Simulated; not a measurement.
How long does CCSD(T) take for C2H9ClN2Si?

C2H9ClN2Si (SMILES CC[Si](N)(N)Cl) has 15 atoms, and is taken here as neutral and with spin multiplicity 1. A run at the CCSD(T)/def2-TZVPP level (334 basis functions) finished in 12 s, on one NVIDIA H100 GPU and 2 threads of an AMD EPYC 7R13 (Zen 3).

Neighbour distances include: Si–Cl 2.08 Å, Si–N 1.70 Å, Si–C 1.86 Å, C–C 1.53 Å. Single points, computed with an electronic-structure code. Each one ran with one NVIDIA H100 GPU and 2 threads of an AMD EPYC 7R13 (Zen 3).

Method     Basis                       Energy (hartree)  Correlation energy (hartree)  HOMO–LUMO gap (eV)  Dipole (D)  Wall time  Notes
PBE-D4     def2-TZVPP (334 functions)  −940.49746        –                             5.90                2.06        2.2 s      also forces
r²SCAN-D4  def2-TZVPP (334 functions)  −940.91343        –                             6.92                2.11        2.4 s      also forces
PBE0-D4    def2-TZVPP (334 functions)  −940.58806        –                             8.12                –           1.9 s
ωB97M-V    def2-TZVPP (334 functions)  −940.94541        –                             11.85               2.06        4.0 s      also forces
ωB97X-V    def2-TZVPP (334 functions)  −940.90729        –                             12.41               –           2.8 s
B2PLYP     def2-TZVPP (334 functions)  −940.66192        –                             –                   –           2.8 s      14 frozen orbitals
MP2        def2-QZVPP (638 functions)  −939.76502        −1.17493                      –                   –           6.0 s      14 frozen orbitals
CCSD(T)    def2-TZVPP (334 functions)  −939.75542        −1.19676                      –                   –           12 s       14 frozen orbitals

No ratio to PBE-D4/def2-TZVPP is drawn for the higher levels, because of different settings or a GPU on a shared host.

The CCSD(T)/def2-TZVPP run was launched with:
    dft run in.yaml --threads 2 --pin off --events-out ev --progress --plain --max-ram 22528MiB --backend cuda --devices 0, --max-vram 18GiB

Each time is the wall time of a single run on a host shared with other jobs, which makes it rough. Other jobs may have used the GPU too. The program was a development build of December 2026, and later builds may differ in speed. Unless noted, its times include a search for a lower state from other starts. The results hold for the settings shown, and need not be converged.
